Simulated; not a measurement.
# How long does PBE0 take for GaBNH3?

GaBNH3 (SMILES B[NH][Ga]) has 6 atoms, and is taken here as neutral and with spin multiplicity 3, which need not be its ground state. A run at the PBE0/def2-TZVPD level (155 basis functions) finished in 49 s, on 1 thread of an Intel Xeon at 2.5 GHz (Skylake/Cascade Lake). Every run below took under a minute.

Neighbour distances: Ga–N 1.95 Å, B–N 1.40 Å, N–H 1.02 Å, B–H 1.20 to 1.22 Å. Single point, run with an electronic-structure code. Settings: def2-TZVPD (155 functions); unrestricted. PBE0 took 49 s on 1 thread of an Intel Xeon at 2.5 GHz (Skylake/Cascade Lake). Result: energy −2005.85554 hartree.

Another geometry was used too. Neighbour distances: Ga–N 1.95 Å, B–N 1.40 Å, N–H 1.02 Å, B–H 1.18 to 1.19 Å. Single point, run with an electronic-structure code. Settings: def2-SVP (75 functions); unrestricted; no search from other starts. r²SCAN-D4 took 5.1 s on 1 thread of an Intel Xeon at 2.5 GHz (Skylake/Cascade Lake). Result: energy −2005.82068 hartree.

The PBE0/def2-TZVPD run was launched with `dft run input.yaml --threads 1 --pin off --max-ram 2610MiB --events-out events.jsonl --progress --plain --runs-dir runs`.

Each time is the wall time of a single run on a shared host, where other jobs can slow it. The program was a development build of December 2026, and later builds may differ in speed. Unless noted, its times include a search for a lower state from other starts. The results hold for the settings shown, and need not be converged.
